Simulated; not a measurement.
# Timings for NiH8O4: PBE, CCSD(T) and more

NiH8O4 has 13 atoms, and is taken here with a charge of +3 and with spin multiplicity 4, which need not be its ground state. A run at the CCSD(T)/def2-SVP level (127 basis functions) needed 2.5 min, on 4 threads of an Intel Xeon Platinum 8259CL (Cascade Lake), building on an earlier run. Every run below took under five minutes.

Neighbour distances: Ni–O 1.96 to 2.00 Å, O–H 0.98 Å. Single points, run with an electronic-structure code. Settings: unrestricted; no search from other starts. Each run used 4 threads of an Intel Xeon Platinum 8259CL (Cascade Lake).

| Method | Basis | Energy (hartree) | Correlation energy (hartree) | Wall time | Notes |
| --- | --- | --- | --- | --- | --- |
| PBE-D4 | def2-TZVP (217 functions) | −1812.32215 | – | 4.6 s | started from an earlier run |
| r²SCAN-D4 | def2-TZVP (217 functions) | −1812.72073 | – | 8.5 s | started from an earlier run |
| PBE0-D4 | def2-TZVP (217 functions) | −1812.29457 | – | 23 s |  |
| CCSD(T) | def2-SVP (127 functions) | −1810.44165 | −1.14924 | 2.5 min | 9 frozen orbitals; started from an earlier run |

No ratio to PBE-D4/def2-TZVP is drawn for r²SCAN-D4/def2-TZVP, PBE0-D4/def2-TZVP or CCSD(T)/def2-SVP, because of different settings or a start from an earlier run. The T1 diagnostic reaches 0.049, so coupled cluster is less dependable here than usual.

The CCSD(T)/def2-SVP run was launched with `dft run in.yaml --threads 4 --pin off --events-out ev --progress --plain --max-ram 8704MiB`.

Each time is the wall time of a single run on a shared host, where other jobs can slow it. The program was a development build of December 2026, and later builds may differ in speed. The results hold for the settings shown, and need not be converged.
